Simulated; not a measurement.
Si2NH5O2 at 2 levels of theory: results, times and hardware

Si2NH5O2 has 10 atoms, and is taken here with a charge of +1 and with spin multiplicity 2. A run at the PBE0/aug-cc-pVTZ level (353 basis functions) took 15 s, on 4 threads of an AMD EPYC 9R45 (Zen 5). Every run below took under a minute.

Neighbour distances include: Si–Si 2.48 Å, Si–O 1.75 to 2.12 Å, Si–N 1.78 to 2.11 Å, Si–H 1.12 to 1.74 Å. No bond of normal length joins Si2NH4O2 and H, which come within 1.23 Å. The geometry need not be a minimum. Single point with forces, run with an electronic-structure code. Settings: 6-31G* (88 functions); unrestricted. B3LYP took 2.0 s on 4 threads of an AMD EPYC 9R45 (Zen 5). Result: energy −786.68820 hartree.

Another geometry was used too. Neighbour distances include: Si–Si 2.27 Å, Si–O 1.57 to 1.74 Å, Si–N 1.56 to 1.60 Å, Si–H 1.46 to 1.66 Å. The geometry need not be a minimum. Single point, run with an electronic-structure code. Settings: aug-cc-pVTZ (353 functions); unrestricted. PBE0 took 15 s on 4 threads of an AMD EPYC 9R45 (Zen 5). Result: energy −786.57264 hartree.

The PBE0/aug-cc-pVTZ run was launched with:
    dft run in.yaml --threads 4 --pin off --events-out ev --progress --plain --max-ram 10444MiB

Times are wall-clock times, each measured once on a shared host, where other jobs can slow it. The program was a development build of December 2026, and later builds may differ in speed. Unless noted, its times include a search for a lower state from other starts. The results hold for the settings shown, and need not be converged.
